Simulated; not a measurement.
How long does r²SCAN take for AcP?

The system is a crystal of composition AcP. A run at the r²SCAN level (4 atoms, 10×10×6 k mesh) finished in 28 s, on 2 threads of an Arm Neoverse V1. Every run below took under a minute.

Cell: 4 atoms, space group P6_3/mmc, edges of 4.327, 4.327 and 7.555 Å, angles of 90°, 90° and 120°, 30.62 Å³ per atom. Single points with forces, stress and populations, computed with an electronic-structure code. Settings: plane waves to 600 eV with PAW; a 10×10×6 k mesh; no spin polarisation. Each run used 2 threads of an Arm Neoverse V1.

Method  Gap (eV)  Pressure (GPa)  Wall time  Notes
LDA     none      −3.6            14 s
PBEsol  none      −2.3            14 s
r²SCAN  none      0.6             28 s       also fields on a grid

No ratio to LDA is drawn for r²SCAN, since the runs differ in settings.

The r²SCAN run was launched with:
    dft run input.yaml --threads 2 --pin off --max-ram 3072MiB --backend cpu --events-out ev --progress --plain --runs-dir out

Times are wall-clock times, each measured once on a host shared with other jobs, which makes it rough. The times of the program are those of a development build of December 2026. The results hold for the settings shown, and need not be converged.
